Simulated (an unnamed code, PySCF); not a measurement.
# How long does PBE0 take for C3H8FO?

C3H8FO (SMILES C[O+](C)CF) has 13 atoms, and is taken here with a charge of +1 and with spin multiplicity 1. An NMR calculation at the PBE0/pcSseg-1 level (125 basis functions) took 9.3 s in PySCF, on 1 thread of an Intel Xeon 6975P-C (Granite Rapids).

Neighbour distances: C–F 1.32 Å, C–O 1.46 to 1.47 Å, C–H 1.09 to 1.10 Å. NMR calculations, computed with PySCF 2.14.0 (with in-house routines). Settings: density fitting. Hardware for each run: 1 thread of an Intel Xeon 6975P-C (Granite Rapids).

| Method | Basis | Mean C shielding (ppm) | Mean H shielding (ppm) | HOMO–LUMO gap (eV) | Wall time | Notes |
| --- | --- | --- | --- | --- | --- | --- |
| PBE | pcSseg-2 (292 functions) | 83.6 | 26.28 | 8.01 | 33 s |  |
| PBE0 | pcSseg-1 (125 functions) | 93.9 | 26.33 | 11.09 | 9.3 s | also field gradients and fields on a grid |

No ratio is drawn from the two times, since the runs differ in settings.

Another geometry was used too. Neighbour distances: C–F 1.34 Å, C–O 1.44 to 1.46 Å, C–H 1.09 to 1.10 Å. Single point, computed with the unnamed code. Settings: def2-SVP (110 functions); no search from other starts. r²SCAN-D4 result: energy −293.49483 hartree.

The r²SCAN-D4/def2-SVP run was launched with `dft run input.yaml --threads 2 --pin off --max-ram 4350MiB --events-out events.jsonl --progress --plain --runs-dir runs`.

Times are wall-clock times, each measured once on a host shared with other jobs, which makes it rough. The unnamed code was a development build of December 2026. The results hold for the settings shown, and need not be converged.
